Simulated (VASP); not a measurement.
# Timings for Sb2Te2O3: PBE and r²SCAN

The system is a crystal of composition Sb2Te2O3. A run at the r²SCAN level (14 atoms, 4×4×6 k mesh) needed 60 min in VASP, with 1 MPI rank on an Intel Xeon.

Cell: 14 atoms, space group Pcc2, edges of 8.322, 8.970 and 5.773 Å, angles of 90°, 30.79 Å³ per atom. Single points with forces and stress, computed with VASP 6.6.1. Settings: a 4×4×6 k mesh; no spin polarisation.

| Method | Basis | Gap (eV) | Pressure (GPa) | Largest force (eV/Å) | Wall time | Hardware |
| --- | --- | --- | --- | --- | --- | --- |
| PBE | PAW (O, Sb, Te), 600 eV | 0.71 | −0.1 | 0.055 | 19 min | 1 MPI rank, AMD EPYC (Zen 5) |
| r²SCAN | PAW (O, Sb, Te), 660 eV | 0.75 | −2.0 | 0.567 | 60 min | 1 MPI rank, Intel Xeon |

No cost ratio is given, since the runs differ in hardware and settings. The time of r²SCAN includes a first step with PBE, which took 24 min.

Each step of the r²SCAN run was launched with `mpirun -np 1 vasp_std > vasp.out`.

Each time is the wall time of a single run on a host shared with other jobs, which makes it rough. Gaps are read on the k mesh, which can miss the band edges. Results belong to these settings; their convergence is not shown here.
